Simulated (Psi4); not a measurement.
# AlHSClF at 2 levels of theory: results, times and hardware

AlHSClF has 5 atoms, and is taken here with a charge of +1 and with spin multiplicity 2. A run at the M06-2X/cc-pVDZ level (73 basis functions) took 9.0 s in Psi4, on 1 thread of an Intel Xeon Platinum 8488C (Sapphire Rapids).

Neighbour distances: Al–Cl 2.10 Å, Al–S 2.16 Å, Al–F 1.68 Å, S–H 1.35 Å. Single point, run with Psi4 1.11. Settings: cc-pVDZ (73 functions); unrestricted; density fitting. M06-2X took 9.0 s on 1 thread of an Intel Xeon Platinum 8488C (Sapphire Rapids). Result: energy −1200.96938 hartree.

Another geometry was used too. Neighbour distances: Al–Cl 2.09 Å, Al–S 2.17 Å, Al–F 1.65 Å, S–H 1.35 Å. Single point, computed with Psi4 1.11. Settings: def2-mTZVP (88 functions); unrestricted; density fitting. B97-3c took 11 s on 1 thread of an Intel Xeon Platinum 8259CL (Cascade Lake). Result: energy −1200.86634 hartree.

The M06-2X/cc-pVDZ run was launched with `psi4 -n 1 calc.dat calc.out`.

Times are wall-clock times, each measured once on a shared host, where other jobs can slow it. Results belong to these settings; their convergence is not shown here.
